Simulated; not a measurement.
The cost of calculations on CuGa15N16

The system is a supercell of composition CuGa15N16 with a charge of −1 per cell. A run at the HSE06 level (32 atoms, 1×1×1 shifted k mesh) needed 2.7 min, on 8 threads of an Arm Neoverse V2, building on an earlier run.

Cell: 32 atoms, edges of 6.437, 6.437 and 10.487 Å, angles of 90°, 90° and 120°, 11.76 Å³ per atom. Single points with forces, run with an electronic-structure code. Settings: a 1×1×1 shifted k mesh; spin-polarised; total moment held. Each run used 8 threads of an Arm Neoverse V2.

Method  Basis                         Gap (eV)  Largest force (eV/Å)  Net moment (μB)  Wall time  Notes
PBE     PAW (an earlier set), 550 eV  0.19      0.027                 1.00             8.1 s
r²SCAN  PAW (an earlier set), 500 eV  0.60      0.315                 1.00             11 s
HSE06   PAW (an earlier set), 420 eV  2.70      0.478                 1.00             2.7 min    started from an earlier run; also populations, field gradients and analysis of states

No ratio to PBE is drawn for r²SCAN or HSE06, since the runs differ in settings. At one k point in this cell, the results of HSE06 may be off.

The HSE06 run was launched with:
    dft run input.yaml --threads 8 --pin off --max-ram 19783MiB --backend cpu --events-out ev --progress --plain --runs-dir out

Each time is the wall time of a single run on a host shared with other jobs, which makes it rough. The times of the program are those of a development build of December 2026. With spin, its times can include a search for a lower state. Gaps lie between the cell's highest filled and lowest empty level on the k mesh. The 1×1×1 mesh is coarse, and a denser one would cost more. Results belong to these settings; their convergence is not shown here.
